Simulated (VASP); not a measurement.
# Timings for ZnH: PBE and HSE06

The system is a crystal of composition ZnH. A run at the HSE06 level (2 atoms, 5×5×5 k mesh) took 6.6 min in VASP, with 1 MPI rank on an AMD EPYC 7R43 (Zen 3). Every run below took under ten minutes.

Cell: 2 atoms, space group Pm-3m, edges of 2.948 Å, angles of 90°, 12.81 Å³ per atom. Single points, run with VASP 6.6.1. Settings: plane waves to 520 eV with PAW (H, Zn); no spin polarisation.
- PBE (6×6×6 mesh; also fields on a grid): 3.7 s with 1 MPI rank on an Intel Xeon 6975P-C (Granite Rapids); no gap, pressure −9.8 GPa
- HSE06 (5×5×5 mesh): 6.6 min with 1 MPI rank on an AMD EPYC 7R43 (Zen 3); no gap, pressure −10.2 GPa

No ratio is drawn from the two times, since the runs differ in hardware and settings. The time of HSE06 includes a first step with PBE, which took 4.8 s. A busy host probably lengthened the run of PBE.

Each step of the HSE06 run was launched with `mpirun -np 1 vasp_std > vasp.out`.

Each time is the wall time of a single run on a shared host, where other jobs can slow it. Results belong to these settings; their convergence is not shown here.
